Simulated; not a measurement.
# The cost of calculations on PNH3S

PNH3S has 6 atoms, and is taken here with a charge of −1 and with spin multiplicity 1. A run at the r²SCAN-D4/def2-SVPD level (95 basis functions) finished in 2.2 s, on 1 thread of an Arm Neoverse V1. Every run below took under ten seconds.

Neighbour distances: P–S 2.00 Å, P–N 1.57 Å, N–H 1.02 Å. No bond of normal length joins PNHS, H and H, which come within 0.79 Å. Single points, computed with an electronic-structure code. Hardware for each run: 1 thread of an Arm Neoverse V1.
- r²SCAN-D4 (def2-SVPD, 95 functions; no search from other starts): 2.2 s; energy −795.79396 hartree
- HF (STO-3G, 26 functions): 0.12 s; energy −785.29898 hartree

No cost ratio is given, since the runs differ in settings.

The r²SCAN-D4/def2-SVPD run was launched with `dft run input.yaml --threads 1 --pin off --max-ram 2610MiB --events-out events.jsonl --progress --plain --runs-dir runs`.

Each time is the wall time of a single run on a shared host, where other jobs can slow it. The times of the program are those of a development build of December 2026. Unless noted, its times include a search for a lower state from other starts. The results hold for the settings shown, and need not be converged.
